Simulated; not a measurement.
# How long does CCSD(T) take for GaNHOCl?

GaNHOCl has 5 atoms, and is taken here with a charge of +1 and with spin multiplicity 2. A run at the CCSD(T)/def2-SVP level (83 basis functions) took 24 s, on 1 thread of an Intel Xeon 6975P-C (Granite Rapids).

Neighbour distances: Ga–Cl 2.06 Å, N–O 1.15 Å, Ga–H 1.52 Å. No bond of normal length joins GaHCl and NO, which come within 2.40 Å. Single points, run with an electronic-structure code. Settings: unrestricted. Each one ran with 1 thread of an Intel Xeon 6975P-C (Granite Rapids).
- PBE0 (def2-TZVPD, 186 functions; also forces): 32 s; energy −2514.82027 hartree
- MP2 (def2-TZVPP, 166 functions; 16 frozen orbitals): 23 s; energy −2513.20329 hartree, correlation energy −0.77670 hartree
- CCSD(T) (def2-SVP, 83 functions; 16 frozen orbitals): 24 s; energy −2512.53749 hartree, correlation energy −0.67885 hartree

No ratio to PBE0/def2-TZVPD is drawn for MP2/def2-TZVPP or CCSD(T)/def2-SVP, since the runs differ in settings.

The CCSD(T)/def2-SVP run was launched with `dft run input.yaml --threads 1 --pin off --max-ram 2610MiB --events-out events.jsonl --progress --plain --runs-dir runs`.

Each time is the wall time of a single run on a host shared with other jobs, which makes it rough. The program was a development build of December 2026, and later builds may differ in speed. Unless noted, its times include a search for a lower state from other starts. Results belong to these settings; their convergence is not shown here.
